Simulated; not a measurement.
# CH8ClFSi3: results and run times by method

CH8ClFSi3 (SMILES F[SiH](Cl)[SiH2]C[SiH3]) has 14 atoms, and is taken here as neutral and with spin multiplicity 1. A run at the CCSD(T)/def2-SVP level (140 basis functions) needed 7.8 s, on 4 threads of an Intel Xeon Platinum 8375C (Ice Lake).

Neighbour distances include: Si–Cl 2.09 Å, Si–Si 2.35 Å, Si–F 1.64 Å, Si–C 1.89 Å. Single points, computed with an electronic-structure code. Each run used 4 threads of an Intel Xeon Platinum 8375C (Ice Lake).

| Method | Basis | Energy (hartree) | Correlation energy (hartree) | Wall time | Notes |
| --- | --- | --- | --- | --- | --- |
| MP2 | def2-TZVPP (342 functions) | −1469.48004 | −0.98649 | 6.0 s | 22 frozen orbitals |
| CCSD(T) | def2-SVP (140 functions) | −1468.70436 | −0.85562 | 7.8 s | 22 frozen orbitals |

No cost ratio is given, since the runs differ in settings.

Another geometry was used too. Neighbour distances include: Si–Cl 2.02 Å, Si–Si 2.31 Å, Si–F 1.62 Å, Si–C 1.90 Å. Single point, computed with an electronic-structure code. Settings: def2-SVP (140 functions); no search from other starts. r²SCAN-D4 took 1.2 s on 4 threads of an Intel Xeon Platinum 8375C (Ice Lake). Result: energy −1470.84491 hartree.

The CCSD(T)/def2-SVP run was launched with `dft run input.yaml --threads 4 --pin off --max-ram 7830MiB --events-out events.jsonl --progress --plain --runs-dir runs`.

Times are wall-clock times, each measured once on a host shared with other jobs, which makes it rough. The times of the program are those of a development build of December 2026. Unless noted, its times include a search for a lower state from other starts. Results belong to these settings; their convergence is not shown here.
